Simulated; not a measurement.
The cost of calculations on CuSi27C27

The system is a supercell of composition CuSi27C27 with a charge of +1 per cell. A run at the HSE06 level (55 atoms, 1×1×1 shifted k mesh) needed 38 s, on 8 threads of an Arm Neoverse V2.

Cell: 55 atoms, edges of 9.291 Å, angles of 60°, 10.31 Å³ per atom. Single points with forces, computed with an electronic-structure code. Settings: no spin polarisation. Each run used 8 threads of an Arm Neoverse V2.

Method  Basis                         k mesh         Gap (eV)  Largest force (eV/Å)  Wall time
PBE     PAW (an earlier set), 420 eV  2×2×2 shifted  1.55      0.192                 10 s
r²SCAN  PAW (an earlier set), 500 eV  1×1×1 shifted  2.53      0.231                 6.4 s
HSE06   PAW (an earlier set), 420 eV  1×1×1 shifted  –         0.212                 38 s

No ratio to PBE is drawn for r²SCAN or HSE06, since the runs differ in settings. At one k point in this cell, the results of HSE06 may be off.

The HSE06 run was launched with:
    dft run input.yaml --threads 8 --pin off --max-ram 18841MiB --backend cpu --events-out ev --progress --plain --runs-dir out

Each time is the wall time of a single run on a shared host, where other jobs can slow it. The times of the program are those of a development build of December 2026. Gaps lie between the cell's highest filled and lowest empty level on the k mesh. The 1×1×1 mesh is coarse, and a denser one would cost more. Results belong to these settings; their convergence is not shown here.
